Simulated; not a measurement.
# The cost of calculations on SnGeSiH5F

SnGeSiH5F has 9 atoms, and is taken here as neutral and with spin multiplicity 1. A run at the r²SCAN-D4/def2-SVP level (115 basis functions) finished in 1.4 s, on 2 threads of an Intel Xeon 6975P-C (Granite Rapids). Every run below took under ten seconds.

Neighbour distances include: Sn–Si 2.61 Å, Ge–F 2.19 Å, Si–F 1.78 Å, Sn–H 1.79 Å. Single points, computed with an electronic-structure code. Each run used 2 threads of an Intel Xeon 6975P-C (Granite Rapids).
- r²SCAN-D4 (def2-SVP, 115 functions; no search from other starts; core potential): 1.4 s; energy −2683.19882 hartree, HOMO–LUMO gap 2.36 eV
- HF (STO-3G, 64 functions): 0.50 s; energy −8401.50614 hartree

No ratio is drawn from the two times, since the runs differ in settings.

The r²SCAN-D4/def2-SVP run was launched with `dft run input.yaml --threads 2 --pin off --max-ram 4350MiB --events-out events.jsonl --progress --plain --runs-dir runs`.

Times are wall-clock times, each measured once on a shared host, where other jobs can slow it. The times of the program are those of a development build of December 2026. Unless noted, its times include a search for a lower state from other starts. The results hold for the settings shown, and need not be converged.
